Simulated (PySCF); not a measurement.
The cost of calculations on C5H5

C5H5 (SMILES [C]1=CCC=C1) has 10 atoms, and is taken here as neutral and with spin multiplicity 2. A run at the PBE0-D3(BJ)/def2-TZVP level (185 basis functions) took 26 s in PySCF, on 1 thread of an Arm Neoverse N1.

Neighbour distances: C–C 1.34 to 1.51 Å, C–H 1.09 to 1.11 Å. Single points, computed with PySCF 2.14.0 (with in-house routines). Settings: def2-TZVP (185 functions); unrestricted; density fitting. Each one ran with 1 thread of an Arm Neoverse N1.

Method         Energy (hartree)  Dipole (D)  Wall time
r²SCAN-D3(BJ)  −193.36687        1.41        70 s
M06-2X         −193.38935        1.35        59 s
PBE0-D3(BJ)    −193.24962        1.40        26 s

On like hardware and at like settings, M06-2X took about 0.84 times as long as r²SCAN-D3(BJ). A ratio under one can come from fewer iterations or a quieter host. No ratio to r²SCAN-D3(BJ) is drawn for PBE0-D3(BJ), since the runs differ in settings.

Times are wall-clock times, each measured once on a shared host, where other jobs can slow it. The results hold for the settings shown, and need not be converged.
